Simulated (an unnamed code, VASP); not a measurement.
# Timings for Zn10Ga10N10O10: HSE06 and more

The system is an interface cell of composition Zn10Ga10N10O10. A run at the HSE06 level (40 atoms, 3×4×1 k mesh) needed 36 s in the unnamed code, on one NVIDIA GB300 GPU and 8 threads of an Arm Neoverse V2.

Cell: 40 atoms, edges of 5.262, 3.230 and 27.581 Å, angles of 90°. Single points with forces, populations and analysis of states, run with the unnamed code. Settings: a 3×4×1 k mesh; no spin polarisation. Each one ran with one NVIDIA GB300 GPU and 8 threads of an Arm Neoverse V2.
- r²SCAN (plane waves to 500 eV with PAW): 3.9 s; gap 1.22 eV, largest force 0.101 eV/Å
- HSE06 (plane waves to 420 eV with PAW): 36 s; gap 2.06 eV, largest force 0.156 eV/Å

No cost ratio is given, since the runs differ in settings.

Another structure of this composition: 40 atoms, edges of 5.186, 3.183 and 27.935 Å, angles of 90°. Single point with forces and stress, computed with VASP 6.6.1. Settings: plane waves to 520 eV with PAW (Ga_d, N, O, Zn); a 4×6×1 k mesh; no spin polarisation; PBEsol. Result: gap 0.80 eV, largest force 0.053 eV/Å.

The HSE06 run was launched with `dft run in.yaml --threads 8 --pin off --max-ram 118750MiB --runs-dir r --events-out ev --progress --plain --backend cuda --devices 0,`.

Each time is the wall time of a single run on a host shared with other jobs, which makes it rough. Other jobs may have used the GPU too. The unnamed code was a development build of December 2026, and later builds may differ in speed. Gaps lie between the cell's highest filled and lowest empty level on the k mesh. Results belong to these settings; their convergence is not shown here.
